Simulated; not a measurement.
# Mo3H3Se9: results and run times by method

Mo3H3Se9 has 15 atoms, and is taken here with a charge of +1 and with spin multiplicity 3, which need not be its ground state. A run at the PBE0-D4/def2-TZVP level (570 basis functions) needed 19 s, on one NVIDIA H100 GPU and 2 threads of an AMD EPYC 7R13 (Zen 3).

Neighbour distances: Mo–Mo 2.70 to 3.03 Å, Mo–Se 2.29 to 2.70 Å, Se–Se 2.38 Å, Se–H 1.49 to 1.50 Å. Single points, run with an electronic-structure code. Settings: def2-TZVP (570 functions); unrestricted; no search from other starts; density fitting; core potential. Each one ran with one NVIDIA H100 GPU and 2 threads of an AMD EPYC 7R13 (Zen 3).

| Method | Energy (hartree) | Wall time | Notes |
| --- | --- | --- | --- |
| PBE-D4 | −21817.69070 | 11 s | started from an earlier run |
| r²SCAN-D4 | −21820.78109 | 12 s | started from an earlier run |
| PBE0-D4 | −21818.16263 | 19 s |  |

No ratio to PBE-D4 is drawn for r²SCAN-D4 or PBE0-D4, because of different settings or a start from an earlier run.

The PBE0-D4 run was launched with `dft run in.yaml --threads 2 --pin off --events-out ev --progress --plain --max-ram 32768MiB --backend cuda --devices 0, --max-vram 18GiB`.

Each time is the wall time of a single run on a host shared with other jobs, which makes it rough. Other jobs may have used the GPU too. The times of the program are those of a development build of December 2026. The results hold for the settings shown, and need not be converged.
